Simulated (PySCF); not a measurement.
Timings for C12H28Cl2MgO6: PBE, ωB97X and more

C12H28Cl2MgO6 has 49 atoms, and is taken here as neutral and with spin multiplicity 1. An NMR calculation at the ωB97X/pcSseg-0 level (254 basis functions) needed 43 s in PySCF, on 2 threads of an Arm Neoverse V1. Every run below took under a minute.

Neighbour distances include: Mg–Cl 2.22 to 2.23 Å, Mg–O 2.14 Å, C–O 1.40 to 1.41 Å, C–C 1.52 to 1.53 Å. NMR calculations, computed with PySCF 2.14.0 (with in-house routines). Settings: density fitting. Each run used 2 threads of an Arm Neoverse V1.

Method  Basis                     Mean C shielding (ppm)  Mean H shielding (ppm)  HOMO–LUMO gap (eV)  Wall time
LDA     pcSseg-0 (254 functions)  116.8                   28.51                   5.05                10 s
PBE     pcSseg-1 (510 functions)  110.2                   27.60                   5.29                28 s
ωB97X   pcSseg-0 (254 functions)  127.4                   29.39                   12.42               43 s

With matching settings and hardware, ωB97X/pcSseg-0 took about 4.2 times as long as LDA/pcSseg-0.

Times are wall-clock times, each measured once on a shared host, where other jobs can slow it. Results belong to these settings; their convergence is not shown here.
